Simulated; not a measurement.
# What PBE0 and CCSD(T) cost for AuNS

AuNS (SMILES S=[N][Au]) has 3 atoms, and is taken here as neutral and with spin multiplicity 1. A run at the CCSD(T)/def2-TZVPP level (129 basis functions) needed 85 s, on 1 thread of an AMD EPYC (Zen 3). Every run below took under five minutes.

Neighbour distances: Au–N 1.98 Å, N–S 1.55 Å. Single points, computed with an electronic-structure code. Settings: core potential. Each one ran with 1 thread of an AMD EPYC (Zen 3).

| Method | Basis | Energy (hartree) | Correlation energy (hartree) | HOMO–LUMO gap (eV) | Dipole (D) | Wall time | Notes |
| --- | --- | --- | --- | --- | --- | --- | --- |
| PBE0 | def2-TZVPD (126 functions) | −588.43182 | – | 2.24 | 1.01 | 11 s | also forces |
| CCSD(T) | def2-TZVPP (129 functions) | −587.71917 | −1.01732 | – | – | 85 s | 6 frozen orbitals |

No cost ratio is given, since the runs differ in settings. The T1 diagnostic reaches 0.056, so coupled cluster is less dependable here than usual.

The CCSD(T)/def2-TZVPP run was launched with `dft run input.yaml --threads 1 --pin off --max-ram 2610MiB --events-out events.jsonl --progress --plain --runs-dir runs`.

Each time is the wall time of a single run on a host shared with other jobs, which makes it rough. The program was a development build of December 2026, and later builds may differ in speed. Unless noted, its times include a search for a lower state from other starts. The results hold for the settings shown, and need not be converged.
